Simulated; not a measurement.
# Timings for C5H4F4: HF and r²SCAN

C5H4F4 (SMILES FCC#CC(F)(F)CF) has 13 atoms, and is taken here as neutral and with spin multiplicity 1. A run at the r²SCAN-D4/def2-SVP level (146 basis functions) needed 1.5 s, on 4 threads of an Arm Neoverse V2. Every run below took under ten seconds.

Neighbour distances: C–F 1.36 to 1.37 Å, C–C 1.20 to 1.54 Å, C–H 1.09 to 1.10 Å. Single points, computed with an electronic-structure code. Each run used 4 threads of an Arm Neoverse V2.
- r²SCAN-D4 (def2-SVP, 146 functions; no search from other starts): 1.5 s; energy −591.48045 hartree
- HF (STO-3G, 49 functions): 0.16 s; energy −581.40468 hartree

No cost ratio is given, since the runs differ in settings.

The r²SCAN-D4/def2-SVP run was launched with `dft run input.yaml --threads 4 --pin off --max-ram 7830MiB --events-out events.jsonl --progress --plain --runs-dir runs`.

Times are wall-clock times, each measured once on a host shared with other jobs, which makes it rough. The program was a development build of December 2026, and later builds may differ in speed. Unless noted, its times include a search for a lower state from other starts. The results hold for the settings shown, and need not be converged.
